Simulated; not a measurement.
How long does r²SCAN take for Be2Yb2SiS2?

The system is a crystal of composition Be2Yb2SiS2. A run at the r²SCAN level (7 atoms, 12×12×4 k mesh) finished in 91 s, on 1 thread of an Intel Xeon Platinum 8488C (Sapphire Rapids).

Cell: 7 atoms, space group P3m1, edges of 3.755, 3.755 and 10.224 Å, angles of 90°, 90° and 120°, 17.84 Å³ per atom. Single points with forces and stress, run with an electronic-structure code. Settings: no spin polarisation. Hardware for each run: 1 thread of an Intel Xeon Platinum 8488C (Sapphire Rapids).

Method  Basis        k mesh   Gap (eV)  Pressure (GPa)  Largest force (eV/Å)  Wall time
PBE     PAW, 420 eV  6×6×2    none      0.0             0.080                 6.9 s
r²SCAN  PAW, 500 eV  12×12×4  none      −0.5            0.118                 91 s

No cost ratio is given, since the runs differ in settings.

The r²SCAN run was launched with:
    dft run input.yaml --threads 1 --pin off --max-ram 2560MiB --backend cpu --events-out ev --progress --plain --runs-dir out

Times are wall-clock times, each measured once on a host shared with other jobs, which makes it rough. The program was a development build of December 2026, and later builds may differ in speed. The results hold for the settings shown, and need not be converged.
